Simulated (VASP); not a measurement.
# What PBE and r²SCAN cost for LiZnCl3

The system is a crystal of composition LiZnCl3. A run at the r²SCAN level (5 atoms, 6×6×6 k mesh) finished in 77 s in VASP, with 1 MPI rank on an Intel Xeon Platinum 8481C (Sapphire Rapids). Every run below took under five minutes.

Cell: 5 atoms, space group Pm-3m, edges of 4.890 Å, angles of 90°, 23.39 Å³ per atom. Single points with fields on a grid, run with VASP 6.6.1. Settings: plane waves to 520 eV with PAW (Cl, Li_sv, Zn); a 6×6×6 k mesh; no spin polarisation. Each one ran with 1 MPI rank on an Intel Xeon Platinum 8481C (Sapphire Rapids).
- PBE: 24 s; gap 1.63 eV
- r²SCAN: 77 s; gap 2.28 eV

No ratio is drawn from the two times, because of possibly different loads on the hosts. The gap is 0.65 eV wider with r²SCAN than with PBE. The time of r²SCAN includes a first step with PBE, which took 18 s.

Each step of the r²SCAN run was launched with `mpirun -np 1 vasp_std > vasp.out`.

Times are wall-clock times, each measured once on a host shared with other jobs, which makes it rough. Gaps are read on the k mesh, which can miss the band edges. The results hold for the settings shown, and need not be converged.
